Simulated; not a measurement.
The cost of calculations on CH7NOSi3

CH7NOSi3 (SMILES N#C[SiH2][SiH](O)[SiH3]) has 13 atoms, and is taken here as neutral and with spin multiplicity 1. A run at the CCSD(T)/def2-SVP level (131 basis functions) needed 7.2 s, on 2 threads of an Intel Xeon 6975P-C (Granite Rapids). Every run below took under ten seconds.

Neighbour distances include: Si–Si 2.34 to 2.35 Å, Si–O 1.68 Å, Si–C 1.86 Å, C–N 1.16 Å. Single points, run with an electronic-structure code. Each one ran with 2 threads of an Intel Xeon 6975P-C (Granite Rapids).

Method   Basis                       Energy (hartree)  Correlation energy (hartree)  Wall time  Notes
MP2      def2-TZVPP (317 functions)  −1039.14174       −0.94333                      8.1 s      18 frozen orbitals
CCSD(T)  def2-SVP (131 functions)    −1038.52467       −0.84823                      7.2 s      18 frozen orbitals

No cost ratio is given, since the runs differ in settings.

Another geometry was used too. Neighbour distances include: Si–Si 2.32 Å, Si–O 1.64 Å, Si–C 1.87 Å, C–N 1.15 Å. Single point, run with an electronic-structure code. Settings: def2-SVP (131 functions); no search from other starts. r²SCAN-D4 took 1.4 s on 2 threads of an Intel Xeon 6975P-C (Granite Rapids). Result: energy −1040.20246 hartree, HOMO–LUMO gap 5.38 eV.

The CCSD(T)/def2-SVP run was launched with:
    dft run input.yaml --threads 2 --pin off --max-ram 5220MiB --events-out events.jsonl --progress --plain --runs-dir runs

Times are wall-clock times, each measured once on a shared host, where other jobs can slow it. The times of the program are those of a development build of December 2026. Unless noted, its times include a search for a lower state from other starts. The results hold for the settings shown, and need not be converged.
